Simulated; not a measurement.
# V3: results and run times by method

V3 has 3 atoms, and is taken here as neutral and with spin multiplicity 4, which need not be its ground state. A run at the RPA@PBE/def2-TZVP level (135 basis functions) finished in 3.2 s, on 2 threads of an AMD EPYC 9R45 (Zen 5), building on an earlier run. Every run below took under a minute.

Neighbour distances: V–V 1.76 to 2.45 Å. Single points, run with an electronic-structure code. Settings: def2-TZVP (135 functions); unrestricted; no search from other starts; started from an earlier run. Each one ran with 2 threads of an AMD EPYC 9R45 (Zen 5).

| Method | Energy (hartree) | Correlation energy (hartree) | Wall time | Notes |
| --- | --- | --- | --- | --- |
| PBE-D4 | −2831.22033 | – | 2.3 s |  |
| revPBE-D4 | −2831.59509 | – | 2.5 s |  |
| r²SCAN-D4 | −2831.74927 | – | 13 s |  |
| HF | −2828.38097 | – | 9.0 s |  |
| CAM-B3LYP-D4 | −2831.85665 | – | 22 s |  |
| PBE0-D4 | −2831.15137 | – | 28 s |  |
| r²SCANh-D4 | −2831.67639 | – | 19 s |  |
| RPA@PBE | −2830.06017 | −2.13253 | 3.2 s | 15 frozen orbitals |

No ratio to PBE-D4 is drawn for the higher levels, because of a start from an earlier run. ⟨S²⟩ of the unrestricted determinant reaches 8.25, against 3.75 for a pure spin state.

The RPA@PBE run was launched with `dft run in.yaml --threads 2 --pin off --events-out ev --progress --plain --max-ram 4352MiB`.

Each time is the wall time of a single run on a shared host, where other jobs can slow it. The times of the program are those of a development build of December 2026. The results hold for the settings shown, and need not be converged.
